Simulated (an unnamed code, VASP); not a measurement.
# How long does B3LYP take for MnPd?

The system is a crystal of composition MnPd. A run at the B3LYP level (2 atoms, 5×5×4 k mesh) took 23 s in the unnamed code, on 2 threads of an Intel Xeon Platinum 8488C (Sapphire Rapids).

Cell: 2 atoms, space group P4/mmm, edges of 2.877, 2.877 and 3.585 Å, angles of 90°, 14.84 Å³ per atom. Single points with forces and stress, computed with the unnamed code. Settings: spin-polarised.

| Method | Basis | k mesh | Gap (eV) | Pressure (GPa) | Net moment (μB) | Wall time | Hardware | Notes |
| --- | --- | --- | --- | --- | --- | --- | --- | --- |
| LDA | all-electron LAPW | 9×9×8 | none | −10.3 | 4.34 | 23 s | 2 threads, Intel Xeon Platinum 8488C (Sapphire Rapids) | also bands on a path |
| PBE | all-electron LAPW | 9×9×8 | none | 3.0 | 4.38 | 26 s | 2 threads, Intel Xeon Platinum 8488C (Sapphire Rapids) | also bands on a path |
| r²SCAN | PAW, 500 eV | 9×9×8 | none | 1.8 | 4.49 | 7.6 s | 2 threads, Intel Xeon 6975P-C (Granite Rapids) | also bands on a path and fields on a grid |
| HF | PAW, 420 eV | 5×5×4 | none | 27.9 | 4.86 | 21 s | 2 threads, AMD EPYC 9R45 (Zen 5) | also fields on a grid |
| B3LYP | PAW, 420 eV | 5×5×4 | none | 10.8 | 4.58 | 23 s | 2 threads, Intel Xeon Platinum 8488C (Sapphire Rapids) | also fields on a grid |
| HSE06 | PAW, 420 eV | 6×6×4 | none | 5.7 | 4.63 | 41 s | 1 × NVIDIA H100 + 2 threads, AMD EPYC 7R13 (Zen 3) | also fields on a grid |
| PBE0 | PAW, 420 eV | 5×5×4 | none | 6.0 | 4.70 | 29 s | 2 threads, Intel Xeon Platinum 8488C (Sapphire Rapids) |  |

No ratio to PBE is drawn for the higher levels, since the runs differ in hardware or settings.

The starting cell is the same as above. Relaxations of cell and atoms, computed with VASP 6.6.1. Further output: populations. Settings: plane waves to 500 eV with PAW (Mn_pv, Pd); spin-polarised.

| Method | k mesh | Relaxed volume (Å³/atom) | Gap (eV) | Net moment (μB) |
| --- | --- | --- | --- | --- |
| revPBE | 9×9×8 | 15.54 | none | 4.47 |
| PBE0 | 5×5×4 | 15.57 | none | 4.70 |

The B3LYP run was launched with `dft run input.yaml --threads 2 --pin off --max-ram 5632MiB --backend cpu --events-out ev --progress --plain --runs-dir out`.

Each time is the wall time of a single run on a host shared with other jobs, which makes it rough. Other jobs may have used the GPU too. The unnamed code was a development build of December 2026, and later builds may differ in speed. With spin, its times can include a search for a lower state. Some runs may not have reached the lowest state. Results belong to these settings; their convergence is not shown here.
